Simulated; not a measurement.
# Timings for CHBCl: PBE, CCSD(T) and more

CHBCl has 4 atoms, and is taken here as neutral and with spin multiplicity 2. A run at the CCSD(T)/def2-TZVPP level (118 basis functions) took 12 s, on 2 threads of an AMD EPYC 9R45 (Zen 5).

Neighbour distances: B–Cl 1.67 Å, B–C 1.46 Å. No bond of normal length joins CBCl and H, which come within 3.60 Å. Single points, computed with an electronic-structure code. Settings: def2-TZVPP (118 functions); unrestricted. Each run used 2 threads of an AMD EPYC 9R45 (Zen 5).
- PBE-D4: 5.5 s; energy −523.24248 hartree
- r²SCAN-D4: 11 s; energy −523.45027 hartree
- B3LYP-D4: 4.3 s; energy −523.54334 hartree
- PBE0-D4: 5.5 s; energy −523.28561 hartree
- ωB97M-V: 13 s; energy −523.47040 hartree
- CCSD(T) (7 frozen orbitals): 12 s; energy −522.87198 hartree, correlation energy −0.41911 hartree

No ratio to PBE-D4 is drawn for the higher levels, because of different settings or searches for a lower state. ⟨S²⟩ of the unrestricted determinant reaches 1.76, against 0.75 for a pure spin state.

The CCSD(T) run was launched with `dft run in.yaml --threads 2 --pin off --events-out ev --progress --plain --max-ram 4352MiB`.

Each time is the wall time of a single run on a host shared with other jobs, which makes it rough. The program was a development build of December 2026, and later builds may differ in speed. Unless noted, its times include a search for a lower state from other starts. The results hold for the settings shown, and need not be converged.
